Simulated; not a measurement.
# Timings for AlSi2SbH: PBE0, CCSD(T) and more

AlSi2SbH has 5 atoms, and is taken here with a charge of +1 and with spin multiplicity 1. A run at the CCSD(T)/def2-SVP level (85 basis functions) took 2.8 s, on 1 thread of an Intel Xeon 6975P-C (Granite Rapids). Every run below took under ten seconds.

Neighbour distances: Si–Sb 2.49 Å, Al–Si 2.46 Å, Al–H 1.56 Å. Single points, computed with an electronic-structure code. Settings: core potential. Hardware for each run: 1 thread of an Intel Xeon 6975P-C (Granite Rapids).

| Method | Basis | Energy (hartree) | Correlation energy (hartree) | HOMO–LUMO gap (eV) | Wall time | Notes |
| --- | --- | --- | --- | --- | --- | --- |
| PBE0 | def2-TZVPD (194 functions) | −1061.68038 | – | 3.33 | 8.1 s | also forces |
| MP2 | def2-TZVPP (190 functions) | −1060.00076 | −0.62375 | – | 6.0 s | 19 frozen orbitals |
| CCSD(T) | def2-SVP (85 functions) | −1059.47620 | −0.39464 | – | 2.8 s | 19 frozen orbitals |

No ratio to PBE0/def2-TZVPD is drawn for MP2/def2-TZVPP or CCSD(T)/def2-SVP, since the runs differ in settings.

The CCSD(T)/def2-SVP run was launched with `dft run input.yaml --threads 1 --pin off --max-ram 2610MiB --events-out events.jsonl --progress --plain --runs-dir runs`.

Each time is the wall time of a single run on a shared host, where other jobs can slow it. The times of the program are those of a development build of December 2026. Unless noted, its times include a search for a lower state from other starts. Results belong to these settings; their convergence is not shown here.
